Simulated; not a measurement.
# How long does HSE06 take for In32As30?

The system is a supercell of composition In32As30 with a charge of +1 per cell. A run at the HSE06 level (62 atoms, 1×1×1 shifted k mesh) took 2.7 min, on one NVIDIA GB300 GPU and 8 threads of an Arm Neoverse V2.

Cell: 62 atoms, edges of 12.175 Å, angles of 90°, 29.11 Å³ per atom. Single point with forces, populations and analysis of states, run with an electronic-structure code. Settings: plane waves to 420 eV with PAW; a 1×1×1 shifted k mesh; spin-polarised; symmetry off. HSE06 took 2.7 min on one NVIDIA GB300 GPU and 8 threads of an Arm Neoverse V2. Result: largest force 0.143 eV/Å.

At one k point in this cell, the results of HSE06 may be off.

Starting cell: 62 atoms, edges of 12.175 Å, angles of 90°, 29.11 Å³ per atom. Its atoms' positions may differ from those above. Relaxation of the atoms, computed with an electronic-structure code. Further output: populations. Settings: plane waves to 420 eV with PAW; a 1×1×1 shifted k mesh; spin-polarised; symmetry off. PBEsol took 47 s on one NVIDIA GB300 GPU and 8 threads of an Arm Neoverse V2. Result: gap 0.10 eV, net moment 0.99 μB.

The HSE06 run was launched with `dft run in.yaml --threads 8 --pin off --max-ram 118750MiB --runs-dir r --events-out ev --progress --plain --backend cuda --devices 0,`.

Times are wall-clock times, each measured once on a shared host, where other jobs can slow it. Other jobs may have used the GPU too. The program was a development build of December 2026, and later builds may differ in speed. With spin, its times can include a search for a lower state. Gaps lie between the cell's highest filled and lowest empty level on the k mesh. Results belong to these settings; their convergence is not shown here.
